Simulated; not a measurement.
Timings for TiN: PBE, CCSDT(Q) and more

TiN has 2 atoms, and is taken here as neutral and with spin multiplicity 6, which need not be its ground state. A run at the CCSDT(Q)/def2-TZVPP level (95 basis functions) finished in 1.8 min, on one NVIDIA H100 GPU and 2 threads of an AMD EPYC 7R13 (Zen 3).

Neighbour distances: Ti–N 2.04 Å. Single points, run with an electronic-structure code.

Method    Basis                       Energy (hartree)  Correlation energy (hartree)  Dipole (D)  Wall time  Hardware                                            Notes
PBE       def2-TZVPP (95 functions)   −903.73942        –                             –           29 s       1 × NVIDIA H100 + 2 threads, AMD EPYC 7R13 (Zen 3)  unrestricted
revPBE    def2-TZVPP (95 functions)   −903.91855        –                             –           15 s       1 × NVIDIA H100 + 2 threads, AMD EPYC 7R13 (Zen 3)  unrestricted
r²SCAN    def2-TZVPP (95 functions)   −903.97380        –                             3.31        25 s       1 × NVIDIA H100 + 2 threads, AMD EPYC 7R13 (Zen 3)  unrestricted; also forces
HF        def2-TZVPP (95 functions)   −902.81148        –                             –           12 s       1 thread, AMD EPYC 7R13 (Zen 3)                     unrestricted
B3LYP     def2-TZVPP (95 functions)   −904.04758        –                             –           19 s       1 × NVIDIA H100 + 2 threads, AMD EPYC 7R13 (Zen 3)  unrestricted
PBE0      def2-QZVPP (150 functions)  −903.78845        –                             –           7.0 s      1 × NVIDIA H100 + 2 threads, AMD EPYC 7R13 (Zen 3)  unrestricted
ωB97M-V   def2-TZVPP (95 functions)   −903.95240        –                             3.73        25 s       1 × NVIDIA H100 + 2 threads, AMD EPYC 7R13 (Zen 3)  unrestricted; also forces
B2PLYP    def2-TZVPP (95 functions)   −903.73543        –                             –           19 s       1 × NVIDIA H100 + 2 threads, AMD EPYC 7R13 (Zen 3)  10 frozen orbitals; unrestricted
RPA@PBE   def2-TZVPP (95 functions)   −903.14724        −0.39738                      –           11 s       1 × NVIDIA H100 + 2 threads, AMD EPYC 7R13 (Zen 3)  10 frozen orbitals; unrestricted
CCSD(T)   def2-TZVPP (95 functions)   −903.00923        −0.19774                      –           37 s       1 × NVIDIA H100 + 2 threads, AMD EPYC 7R13 (Zen 3)  10 frozen orbitals; unrestricted
CCSD(T)   def2-QZVPP (150 functions)  −903.04024        −0.21013                      –           93 s       1 × NVIDIA H100 + 2 threads, AMD EPYC 7R13 (Zen 3)  10 frozen orbitals; unrestricted
CCSDT(Q)  def2-TZVPP (95 functions)   −903.01144        −0.19995                      –           1.8 min    1 × NVIDIA H100 + 2 threads, AMD EPYC 7R13 (Zen 3)  10 frozen orbitals; unrestricted
CCSDTQ    def2-SVP (45 functions)     −902.77417        −0.15439                      –           5.3 min    1 × NVIDIA H100 + 2 threads, AMD EPYC 7R13 (Zen 3)  10 frozen orbitals; restricted open-shell

No ratio to PBE/def2-TZVPP is drawn for the higher levels, because of different settings or searches for a lower state. CCSDT(Q)/def2-TZVPP lies 2.21 millihartree below CCSD(T)/def2-TZVPP. The T1 diagnostic reaches 0.049, so coupled cluster is less dependable here than usual.

The CCSDT(Q)/def2-TZVPP run was launched with:
    dft run in.yaml --threads 2 --pin off --events-out ev --progress --plain --max-ram 24576MiB --backend cuda --devices 0, --max-vram 18GiB

Each time is the wall time of a single run on a shared host, where other jobs can slow it. Other jobs may have used the GPU too. The program was a development build of December 2026, and later builds may differ in speed. Unless noted, its times include a search for a lower state from other starts. The results hold for the settings shown, and need not be converged.
